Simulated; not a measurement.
# The cost of calculations on SiHBr3

SiHBr3 has 5 atoms, and is taken here with a charge of +1 and with spin multiplicity 2. A run at the CCSD(T)/def2-SVP level (119 basis functions) finished in 81 s, on 4 threads of an Intel Xeon at 2.5 GHz, building on an earlier run. Every run below took under five minutes.

Neighbour distances: Si–Br 2.21 Å, Si–H 1.48 Å. Single points, run with an electronic-structure code. Settings: unrestricted; no search from other starts; started from an earlier run. Each one ran with 4 threads of an Intel Xeon at 2.5 GHz.

| Method | Basis | Energy (hartree) | Correlation energy (hartree) | Wall time | Notes |
| --- | --- | --- | --- | --- | --- |
| PBE-D4 | def2-TZVP (187 functions) | −8011.04606 | – | 6.0 s |  |
| r²SCAN-D4 | def2-TZVP (187 functions) | −8012.27136 | – | 13 s |  |
| PBE0-D4 | def2-TZVP (187 functions) | −8011.32420 | – | 16 s |  |
| CCSD(T) | def2-SVP (119 functions) | −8006.28728 | −0.80584 | 81 s | 32 frozen orbitals |

No ratio to PBE-D4/def2-TZVP is drawn for r²SCAN-D4/def2-TZVP, PBE0-D4/def2-TZVP or CCSD(T)/def2-SVP, because of different settings or a start from an earlier run. The T1 diagnostic reaches 0.052, so coupled cluster is less dependable here than usual.

The CCSD(T)/def2-SVP run was launched with `dft run in.yaml --threads 4 --pin off --events-out ev --progress --plain --max-ram 3916MiB`.

Each time is the wall time of a single run on a host shared with other jobs, which makes it rough. The times of the program are those of a development build of December 2026. Results belong to these settings; their convergence is not shown here.
